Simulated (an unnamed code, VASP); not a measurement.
# How long does HSE06 take for Be2Zn2Te2Se2?

The system is an interface cell of composition Be2Zn2Te2Se2. A run at the HSE06 level (8 atoms, 4×4×1 k mesh) took 40 min in VASP, with 1 MPI rank on an Intel Xeon.

Cell: 8 atoms, edges of 3.963, 3.963 and 11.273 Å, angles of 90°. Single points with forces and stress, computed with VASP 6.6.1. Settings: no spin polarisation.
- PBEsol (plane waves to 520 eV with PAW (Be, Se, Te, Zn); 6×6×2 mesh): 2.6 min with 1 MPI rank on an AMD EPYC (Zen 5); gap 1.76 eV, largest force 0.014 eV/Å
- r²SCAN (plane waves to 580 eV with PAW (Be, Se, Te, Zn); 4×4×1 mesh): 3.3 min with 1 MPI rank on an AMD EPYC (Zen 5); gap 2.29 eV, largest force 0.032 eV/Å
- HSE06 (plane waves to 520 eV with PAW (Be, Se, Te, Zn); 4×4×1 mesh; also fields on a grid): 40 min with 1 MPI rank on an Intel Xeon; gap 2.69 eV, largest force 0.169 eV/Å

No ratio to PBEsol is drawn for r²SCAN or HSE06, since the runs differ in hardware or settings. The times of r²SCAN and HSE06 include a first step with PBE, which took 52 s and 46 s.

Another structure of this composition: 8 atoms, edges of 3.983, 5.633 and 7.897 Å, angles of 90°. Single point with forces, populations and analysis of states, run with the unnamed code. Settings: plane waves to 420 eV with PAW; a 4×3×2 k mesh; no spin polarisation. HSE06 result: gap 3.03 eV, largest force 0.125 eV/Å.

Each step of the HSE06 (VASP) run was launched with `mpirun -np 1 vasp_std > vasp.out`.

Times are wall-clock times, each measured once on a shared host, where other jobs can slow it. Gaps lie between the cell's highest filled and lowest empty level on the k mesh. The results hold for the settings shown, and need not be converged.
